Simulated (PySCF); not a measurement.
# How long does B3LYP take for LuN2H4?

LuN2H4 has 7 atoms, and is taken here with a charge of +1 and with spin multiplicity 1. A run at the B3LYP level (81 basis functions) took 3.5 s in PySCF, on 2 threads of an Arm Neoverse V2, building on an earlier run. Every run below took under ten seconds.

Neighbour distances: Lu–N 2.03 Å, Lu–H 2.72 Å, N–H 1.02 Å. Single points with forces, computed with PySCF 2.14.0. Settings: Lu lcecp-1-SVP with ECP60, N def2-SVP, H def2-SVP (81 functions); density fitting; 14 f electrons in the core, outside the multiplicity; started from an earlier run. Each one ran with 2 threads of an Arm Neoverse V2.

| Method | Energy (hartree) | HOMO–LUMO gap (eV) | Wall time |
| --- | --- | --- | --- |
| revPBE | −151.64343 | 2.73 | 3.9 s |
| B3LYP | −151.66011 | 4.11 | 3.5 s |

No cost ratio is given, because of a start from an earlier run.

The B3LYP run was launched with `OMP_NUM_THREADS=2 python run.py`.

Each time is the wall time of a single run on a shared host, where other jobs can slow it. The results hold for the settings shown, and need not be converged.
